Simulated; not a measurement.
# InH2S2F at 3 levels of theory: results, times and hardware

InH2S2F has 6 atoms, and is taken here with a charge of +1 and with spin multiplicity 2. A run at the B2PLYP/def2-SVPD level (125 basis functions) finished in 21 s, on 4 threads of an Arm Neoverse V2. Every run below took under a minute.

Neighbour distances: In–S 2.36 Å, In–F 1.95 Å, S–H 1.34 to 1.35 Å. Single points, computed with an electronic-structure code. Settings: core potential. Hardware for each run: 4 threads of an Arm Neoverse V2.
- PBE (def2-TZVPD, 206 functions; restricted open-shell; density fitting): 12 s; energy −1086.95823 hartree
- B2PLYP (def2-SVPD, 125 functions; 15 frozen orbitals; unrestricted; also forces): 21 s; energy −1086.36562 hartree

No cost ratio is given, since the runs differ in settings.

Another geometry was used too. Neighbour distances: In–S 2.38 to 2.39 Å, In–F 1.96 Å, S–H 1.35 Å. Single point, run with an electronic-structure code. Settings: def2-TZVPD (206 functions); unrestricted; core potential. PBE0 took 32 s on 2 threads of an Arm Neoverse N1. Result: energy −1087.00658 hartree.

The B2PLYP/def2-SVPD run was launched with `dft run in.yaml --threads 4 --pin off --events-out ev --progress --plain --max-ram 10444MiB`.

Times are wall-clock times, each measured once on a shared host, where other jobs can slow it. The times of the program are those of a development build of December 2026. Unless noted, its times include a search for a lower state from other starts. The results hold for the settings shown, and need not be converged.
